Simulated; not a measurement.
# What LDA and r²SCAN cost for AlO2

The system is a periodic cell of composition AlO2. A run at the r²SCAN level (12 atoms, 4×4×4 k mesh) needed 24 s, on 2 threads of an Intel Xeon Platinum 8259CL (Cascade Lake).

Starting cell: 12 atoms, edges of 7.664 Å, angles of 91.2°, 104.2° and 137.1°, 23.58 Å³ per atom. Relaxation of cell and atoms, computed with an electronic-structure code. Further output: populations. Settings: plane waves to 420 eV with PAW; an 8×8×8 k mesh; spin-polarised. LDA took 14 min on 2 threads of an Arm Neoverse V1. Result: relaxed volume 23.66 Å³/atom, no gap, net moment 3.98 μB.

Another cell: 12 atoms, space group Ima2, edges of 7.173 Å, angles of 90.7°, 104.7° and 137.2°, 19.26 Å³ per atom. Single point with forces and stress, run with an electronic-structure code. Settings: plane waves to 500 eV with PAW; a 4×4×4 k mesh; no spin polarisation. r²SCAN took 24 s on 2 threads of an Intel Xeon Platinum 8259CL (Cascade Lake). Result: no gap, pressure 15.8 GPa, largest force 0.890 eV/Å.

The forces show that the atoms are well away from equilibrium.

The r²SCAN run was launched with `dft run input.yaml --threads 2 --pin off --max-ram 5120MiB --backend cpu --events-out ev --progress --plain --runs-dir out`.

Each time is the wall time of a single run on a shared host, where other jobs can slow it. The times of the program are those of a development build of December 2026. With spin, its times can include a search for a lower state. The results hold for the settings shown, and need not be converged.
